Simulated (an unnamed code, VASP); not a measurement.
# Si6O12 at 2 levels of theory: results, times and hardware

The system is a slab of composition Si6O12. A relaxation of the atoms at the r²SCAN level (18 atoms, 7×4×1 k mesh) finished in 55 s in the unnamed code, on 4 threads of an Intel Xeon 6975P-C (Granite Rapids).

Starting cell: 18 atoms, edges of 2.667, 5.919 and 22.216 Å, angles of 90°. Relaxation of the atoms, run with the unnamed code. Settings: plane waves to 500 eV with PAW (an earlier set); a 7×4×1 k mesh; no spin polarisation. r²SCAN took 55 s on 4 threads of an Intel Xeon 6975P-C (Granite Rapids). Result: gap 4.47 eV.

Another structure of this composition, at the start: 18 atoms, edges of 2.696, 4.231 and 26.219 Å, angles of 90°. Relaxation of the atoms, computed with VASP 6.6.1. Settings: plane waves to 520 eV with PAW (O, Si); a 7×4×1 k mesh; no spin polarisation; PBE with 1 MPI rank on an AMD EPYC (Zen 5). Result: gap 4.54 eV.

The r²SCAN run was launched with `dft run input.yaml --threads 4 --pin off --max-ram 11264MiB --backend cpu --events-out ev --progress --plain --runs-dir out`.

Each time is the wall time of a single run on a host shared with other jobs, which makes it rough. The unnamed code was a development build of December 2026, and later builds may differ in speed. Gaps lie between the cell's highest filled and lowest empty level on the k mesh. Results belong to these settings; their convergence is not shown here.
